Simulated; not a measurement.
# What LDA and MP2 cost for HfSi4

HfSi4 has 5 atoms, and is taken here with a charge of −1 and with spin multiplicity 2. A run at the MP2/def2-TZVPD level (215 basis functions) needed 9.0 s, on 4 threads of an Intel Xeon Platinum 8581C (Emerald Rapids), building on an earlier run. Every run below took under a minute.

Neighbour distances: Hf–Si 2.62 to 2.63 Å, Si–Si 2.20 Å. Single points, run with an electronic-structure code. Settings: def2-TZVPD (215 functions); unrestricted; no search from other starts; core potential; started from an earlier run. Hardware for each run: 4 threads of an Intel Xeon Platinum 8581C (Emerald Rapids).

| Method | Energy (hartree) | Correlation energy (hartree) | Wall time | Notes |
| --- | --- | --- | --- | --- |
| LDA | −1201.27824 | – | 1.9 s |  |
| BLYP-D4 | −1205.96403 | – | 3.5 s |  |
| r²SCAN-D4 | −1205.87745 | – | 8.0 s |  |
| BHLYP-D4 | −1205.82650 | – | 18 s |  |
| PBE0-D4 | −1205.46766 | – | 11 s |  |
| MP2 | −1203.78600 | −0.67686 | 9.0 s | 20 frozen orbitals |

No ratio to LDA is drawn for the higher levels, because of a start from an earlier run. ⟨S²⟩ of the unrestricted determinant reaches 2.41, against 0.75 for a pure spin state.

The MP2 run was launched with `dft run in.yaml --threads 4 --pin off --events-out ev --progress --plain --max-ram 4787MiB`.

Each time is the wall time of a single run on a shared host, where other jobs can slow it. The program was a development build of December 2026, and later builds may differ in speed. The results hold for the settings shown, and need not be converged.
